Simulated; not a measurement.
How long does CCSD(T) take for C4H6F2SSe?

C4H6F2SSe (SMILES FC1(F)CSCC[Se]1) has 14 atoms, and is taken here as neutral and with spin multiplicity 1. A run at the CCSD(T)/def2-SVP level (164 basis functions) finished in 27 s, on 4 threads of an AMD EPYC 9R45 (Zen 5).

Neighbour distances include: C–Se 1.98 to 1.99 Å, C–S 1.83 to 1.84 Å, C–F 1.36 Å, C–C 1.52 Å. Single points, computed with an electronic-structure code. Each run used 4 threads of an AMD EPYC 9R45 (Zen 5).

Method   Basis                       Energy (hartree)  Correlation energy (hartree)  Wall time  Notes
MP2      def2-TZVPP (360 functions)  −3152.96920       −1.61401                      6.3 s      20 frozen orbitals
CCSD(T)  def2-SVP (164 functions)    −3151.86881       −1.37677                      27 s       20 frozen orbitals

No ratio is drawn from the two times, since the runs differ in settings.

Another geometry was used too. Neighbour distances include: C–Se 1.98 to 1.99 Å, C–S 1.82 to 1.83 Å, C–F 1.35 to 1.36 Å, C–C 1.51 Å. Single point, computed with an electronic-structure code. Settings: def2-SVP (164 functions); no search from other starts. r²SCAN-D4 took 1.2 s on 4 threads of an AMD EPYC 9R45 (Zen 5). Result: energy −3154.56921 hartree.

The CCSD(T)/def2-SVP run was launched with:
    dft run input.yaml --threads 4 --pin off --max-ram 7830MiB --events-out events.jsonl --progress --plain --runs-dir runs

Times are wall-clock times, each measured once on a shared host, where other jobs can slow it. The times of the program are those of a development build of December 2026. Unless noted, its times include a search for a lower state from other starts. The results hold for the settings shown, and need not be converged.
